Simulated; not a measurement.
# C16H8CaN8: results and run times by method

C16H8CaN8 has 33 atoms, and is taken here as neutral and with spin multiplicity 3, which need not be its ground state. A run at the PBE0-D4/def2-TZVP level (828 basis functions) took 11 s, on one NVIDIA H100 GPU and 4 threads of an AMD EPYC 7R13 (Zen 3). Every run below took under five minutes.

Neighbour distances: Ca–N 2.27 Å, C–N 1.34 to 1.38 Å, C–C 1.37 to 1.47 Å, C–H 1.10 Å. Single points, run with an electronic-structure code. Settings: unrestricted; density fitting. Each one ran with one NVIDIA H100 GPU and 4 threads of an AMD EPYC 7R13 (Zen 3).

| Method | Basis | Energy (hartree) | Dipole (D) | Wall time | Notes |
| --- | --- | --- | --- | --- | --- |
| PBE-D4 | def2-TZVP (828 functions) | −1729.17335 | – | 7.5 s | no search from other starts; started from an earlier run |
| PBEsol-D3(BJ) | pcseg-2 (865 functions) | −1727.10974 | 3.93 | 65 s | scalar-relativistic; also forces |
| PBE0-D4 | def2-TZVP (828 functions) | −1729.22602 | – | 11 s | no search from other starts |

No ratio to PBE-D4/def2-TZVP is drawn for PBE0-D4/def2-TZVP, since the runs differ in settings.

The PBE0-D4/def2-TZVP run was launched with `dft run in.yaml --threads 4 --pin off --events-out ev --progress --plain --max-ram 46080MiB --backend cuda --devices 0, --max-vram 37GiB`.

Times are wall-clock times, each measured once on a shared host, where other jobs can slow it. Other jobs may have used the GPU too. The times of the program are those of a development build of December 2026. Unless noted, its times include a search for a lower state from other starts. The results hold for the settings shown, and need not be converged.
